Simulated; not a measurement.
# C4H6FNSi: results and run times by method

C4H6FNSi (SMILES NC1=C[SiH](F)C=C1) has 13 atoms, and is taken here as neutral and with spin multiplicity 1. A run at the CCSD(T)/def2-SVP level (132 basis functions) finished in 34 s, on 2 threads of an Intel Xeon Platinum 8375C (Ice Lake). Every run below took under a minute.

Neighbour distances include: Si–F 1.64 Å, Si–C 1.84 to 1.89 Å, C–N 1.37 Å, C–C 1.34 to 1.50 Å. Single points, computed with an electronic-structure code. Each one ran with 2 threads of an Intel Xeon Platinum 8375C (Ice Lake).
- MP2 (def2-TZVPP, 312 functions; 11 frozen orbitals): 21 s; energy −599.16796 hartree, correlation energy −1.20143 hartree
- CCSD(T) (def2-SVP, 132 functions; 11 frozen orbitals): 34 s; energy −598.53980 hartree, correlation energy −1.04463 hartree

No cost ratio is given, since the runs differ in settings.

Another geometry was used too. Neighbour distances include: Si–F 1.62 Å, Si–C 1.86 to 1.89 Å, C–N 1.37 Å, C–C 1.33 to 1.47 Å. Single point, run with an electronic-structure code. Settings: def2-SVP (132 functions); no search from other starts. r²SCAN-D4 took 3.3 s on 2 threads of an Intel Xeon Platinum 8375C (Ice Lake). Result: energy −599.64178 hartree, HOMO–LUMO gap 2.88 eV.

The CCSD(T)/def2-SVP run was launched with `dft run input.yaml --threads 2 --pin off --max-ram 5220MiB --events-out events.jsonl --progress --plain --runs-dir runs`.

Each time is the wall time of a single run on a shared host, where other jobs can slow it. The times of the program are those of a development build of December 2026. Unless noted, its times include a search for a lower state from other starts. The results hold for the settings shown, and need not be converged.
